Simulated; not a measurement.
# SnSiH2SF: results and run times by method

SnSiH2SF (SMILES F[SiH]=[Sn][SH]) has 6 atoms, and is taken here as neutral and with spin multiplicity 2. A run at the r²SCAN-D4/def2-SVP level (86 basis functions) needed 3.3 s, on 2 threads of an Arm Neoverse V1. Every run below took under ten seconds.

Neighbour distances include: Sn–S 2.46 Å, Sn–Si 2.50 Å, Si–F 1.63 Å, S–H 1.32 Å. Single points, run with an electronic-structure code. Settings: unrestricted. Each one ran with 2 threads of an Arm Neoverse V1.

| Method | Basis | Energy (hartree) | Wall time | Notes |
| --- | --- | --- | --- | --- |
| r²SCAN-D4 | def2-SVP (86 functions) | −1002.76588 | 3.3 s | no search from other starts; core potential |
| HF | STO-3G (52 functions) | −6741.24176 | 2.5 s |  |

No cost ratio is given, since the runs differ in settings.

The r²SCAN-D4/def2-SVP run was launched with `dft run input.yaml --threads 2 --pin off --max-ram 4350MiB --events-out events.jsonl --progress --plain --runs-dir runs`.

Each time is the wall time of a single run on a shared host, where other jobs can slow it. The program was a development build of December 2026, and later builds may differ in speed. Unless noted, its times include a search for a lower state from other starts. Results belong to these settings; their convergence is not shown here.
